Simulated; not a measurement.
What r²SCAN and CCSD(T) cost for SnAsH3Te

SnAsH3Te (SMILES [AsH2][Sn]#[TeH]) has 6 atoms, and is taken here as neutral and with spin multiplicity 1. A run at the CCSD(T)/def2-SVP level (99 basis functions) finished in 8.4 s, on 1 thread of an AMD EPYC 9R45 (Zen 5).

Neighbour distances: Sn–Te 2.79 Å, Sn–As 2.72 Å, Te–H 1.68 Å, As–H 1.53 Å. Single points, computed with an electronic-structure code. Settings: core potential. Each one ran with 1 thread of an AMD EPYC 9R45 (Zen 5).

Method   Basis                       Energy (hartree)  Correlation energy (hartree)  HOMO–LUMO gap (eV)  Dipole (D)  Wall time  Notes
PBE0     def2-TZVPD (196 functions)  −2719.79729       –                             3.52                1.52        6.0 s      also forces
MP2      def2-TZVPP (190 functions)  −2717.39253       −1.04718                      –                   –           4.5 s      17 frozen orbitals
CCSD(T)  def2-SVP (99 functions)     −2716.55052       −0.50206                      –                   –           8.4 s      17 frozen orbitals

No ratio to PBE0/def2-TZVPD is drawn for MP2/def2-TZVPP or CCSD(T)/def2-SVP, since the runs differ in settings.

Another geometry was used too. Neighbour distances: Sn–Te 2.72 Å, Sn–As 2.69 Å, Te–H 1.64 Å, As–H 1.50 to 1.51 Å. Single point, computed with an electronic-structure code. Settings: def2-SVP (99 functions); no search from other starts; core potential. r²SCAN-D4 took 1.2 s on 1 thread of an AMD EPYC 9R45 (Zen 5). Result: energy −2719.93483 hartree.

The CCSD(T)/def2-SVP run was launched with:
    dft run input.yaml --threads 1 --pin off --max-ram 2610MiB --events-out events.jsonl --progress --plain --runs-dir runs

Each time is the wall time of a single run on a host shared with other jobs, which makes it rough. The times of the program are those of a development build of December 2026. Unless noted, its times include a search for a lower state from other starts. The results hold for the settings shown, and need not be converged.
